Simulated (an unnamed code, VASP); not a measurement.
# How long does r²SCAN take for Cr9?

The system is a slab of composition Cr9. A run at the r²SCAN level (9 atoms, 12×12×1 k mesh) finished in 66 min in VASP, with 1 MPI rank on an Intel Xeon.

Starting cell: 9 atoms, edges of 2.814, 2.814 and 27.258 Å, angles of 90°. Relaxation of the atoms, computed with the unnamed code. Settings: plane waves to 420 eV with PAW; a 12×12×1 k mesh; no spin polarisation; PBEsol. Result: no gap.

Another structure of this composition: 9 atoms, edges of 2.829, 2.829 and 27.318 Å, angles of 90°. Single point with forces and stress, computed with VASP 6.6.1. Settings: plane waves to 440 eV with PAW (Cr_pv); a 12×12×1 k mesh; no spin polarisation. r²SCAN took 66 min with 1 MPI rank on an Intel Xeon. Result: no gap, largest force 1.258 eV/Å.

The forces show that the atoms are well away from equilibrium. The time of r²SCAN includes a first step with PBE, which took 10 min.

Each step of the r²SCAN run was launched with `mpirun -np 1 vasp_std > vasp.out`.

Each time is the wall time of a single run on a host shared with other jobs, which makes it rough. The unnamed code was a development build of December 2026. Results belong to these settings; their convergence is not shown here.
